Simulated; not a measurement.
# What PBE and r²SCAN cost for Al2O3

The system is a crystal of composition Al2O3. A relaxation of cell and atoms at the r²SCAN level (20 atoms, 6×6×4 k mesh) took 17 s, on 8 threads of an Intel Xeon 6975P-C (Granite Rapids). Every run below took under a minute.

Starting cell: 20 atoms, space group P-31c, edges of 4.793, 4.793 and 8.967 Å, angles of 90°, 90° and 120°, 8.92 Å³ per atom. Relaxations of cell and atoms, run with an electronic-structure code. Settings: a 6×6×4 k mesh; no spin polarisation.

| Method | Basis | Relaxed volume (Å³/atom) | Gap (eV) | Wall time | Hardware |
| --- | --- | --- | --- | --- | --- |
| PBE-D3(BJ) | PAW (an earlier set), 420 eV | 9.04 | 5.73 | 24 s | 8 threads, AMD EPYC 7R43 (Zen 3) |
| PBEsol | PAW (an earlier set), 420 eV | 9.02 | 5.67 | 20 s | 8 threads, AMD EPYC 7R43 (Zen 3) |
| r²SCAN | PAW (an earlier set), 500 eV | 8.94 | 6.75 | 17 s | 8 threads, Intel Xeon 6975P-C (Granite Rapids) |

No ratio to PBE-D3(BJ) is drawn for r²SCAN, since the runs differ in hardware and settings.

The r²SCAN run was launched with `dft run input.yaml --threads 8 --pin off --max-ram 22528MiB --backend cpu --events-out ev --progress --plain --runs-dir out`.

Times are wall-clock times, each measured once on a shared host, where other jobs can slow it. The times of the program are those of a development build of December 2026. Gaps are read on the k mesh, which can miss the band edges. Results belong to these settings; their convergence is not shown here.
